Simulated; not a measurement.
# SiNH5O at 3 levels of theory: results, times and hardware

SiNH5O (SMILES NO[SiH3]) has 8 atoms, and is taken here as neutral and with spin multiplicity 1. A run at the CCSD(T)/def2-TZVP level (129 basis functions) finished in 19 s, on 1 thread of an Arm Neoverse V1.

Neighbour distances: Si–O 1.69 Å, N–O 1.42 Å, Si–H 1.49 Å, N–H 1.02 Å. Single points, run with an electronic-structure code. Each one ran with 1 thread of an Arm Neoverse V1.

| Method | Basis | Energy (hartree) | Correlation energy (hartree) | HOMO–LUMO gap (eV) | Dipole (D) | Wall time | Notes |
| --- | --- | --- | --- | --- | --- | --- | --- |
| PBE0 | def2-TZVPD (165 functions) | −422.23731 | – | 7.57 | 1.20 | 5.4 s | also forces |
| CCSD(T) | def2-TZVP (129 functions) | −421.81056 | −0.62170 | – | – | 19 s | 7 frozen orbitals |

No cost ratio is given, since the runs differ in settings.

Another geometry was used too. Neighbour distances: Si–O 1.64 Å, N–O 1.43 Å, Si–H 1.45 to 1.47 Å, N–H 1.02 Å. Single point, computed with an electronic-structure code. Settings: def2-SVP (71 functions); no search from other starts. r²SCAN-D4 took 1.9 s on 1 thread of an Arm Neoverse V1. Result: energy −422.13330 hartree.

The CCSD(T)/def2-TZVP run was launched with `dft run input.yaml --threads 1 --pin off --max-ram 2610MiB --events-out events.jsonl --progress --plain --runs-dir runs`.

Each time is the wall time of a single run on a shared host, where other jobs can slow it. The program was a development build of December 2026, and later builds may differ in speed. Unless noted, its times include a search for a lower state from other starts. The results hold for the settings shown, and need not be converged.
